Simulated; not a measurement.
# What PBE0 and CCSD(T) cost for Si3NH4F

Si3NH4F (SMILES F[SiH]([SiH3])[N+]#[Si-]) has 9 atoms, and is taken here as neutral and with spin multiplicity 1. A run at the CCSD(T)/def2-SVP level (102 basis functions) needed 3.6 s, on 2 threads of an Intel Xeon 6975P-C (Granite Rapids).

Neighbour distances: Si–Si 2.35 Å, Si–F 1.64 Å, Si–N 1.58 to 1.72 Å, Si–H 1.49 Å. Single points, run with an electronic-structure code. Each one ran with 2 threads of an Intel Xeon 6975P-C (Granite Rapids).

| Method | Basis | Energy (hartree) | Correlation energy (hartree) | HOMO–LUMO gap (eV) | Dipole (D) | Wall time | Notes |
| --- | --- | --- | --- | --- | --- | --- | --- |
| PBE0 | def2-TZVPD (242 functions) | −1025.12197 | – | 5.52 | 2.75 | 5.4 s | also forces |
| MP2 | def2-TZVPP (244 functions) | −1023.98579 | −0.78689 | – | – | 3.6 s | 17 frozen orbitals |
| CCSD(T) | def2-SVP (102 functions) | −1023.37283 | −0.68529 | – | – | 3.6 s | 17 frozen orbitals |

No ratio to PBE0/def2-TZVPD is drawn for MP2/def2-TZVPP or CCSD(T)/def2-SVP, since the runs differ in settings.

The CCSD(T)/def2-SVP run was launched with `dft run input.yaml --threads 2 --pin off --max-ram 4350MiB --events-out events.jsonl --progress --plain --runs-dir runs`.

Times are wall-clock times, each measured once on a host shared with other jobs, which makes it rough. The program was a development build of December 2026, and later builds may differ in speed. Unless noted, its times include a search for a lower state from other starts. The results hold for the settings shown, and need not be converged.
